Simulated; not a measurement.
# What HF and r²SCAN cost for CH2ClSn

CH2ClSn has 5 atoms, and is taken here as neutral and with spin multiplicity 2. A run at the r²SCAN-D4/def2-SVP level (68 basis functions) took 3.3 s, on 1 thread of an Intel Xeon Platinum 8259CL (Cascade Lake).

Neighbour distances include: Sn–Cl 2.76 Å, Sn–C 2.19 Å, C–Cl 1.74 Å, Sn–H 1.84 Å. Single points, computed with an electronic-structure code. Settings: unrestricted. Each one ran with 1 thread of an Intel Xeon Platinum 8259CL (Cascade Lake).

| Method | Basis | Energy (hartree) | Wall time | Notes |
| --- | --- | --- | --- | --- |
| r²SCAN-D4 | def2-SVP (68 functions) | −713.55904 | 3.3 s | no search from other starts; core potential |
| HF | STO-3G (43 functions) | −6456.33365 | 2.4 s |  |

No cost ratio is given, since the runs differ in settings.

The r²SCAN-D4/def2-SVP run was launched with `dft run input.yaml --threads 1 --pin off --max-ram 2610MiB --events-out events.jsonl --progress --plain --runs-dir runs`.

Each time is the wall time of a single run on a shared host, where other jobs can slow it. The times of the program are those of a development build of December 2026. Unless noted, its times include a search for a lower state from other starts. Results belong to these settings; their convergence is not shown here.
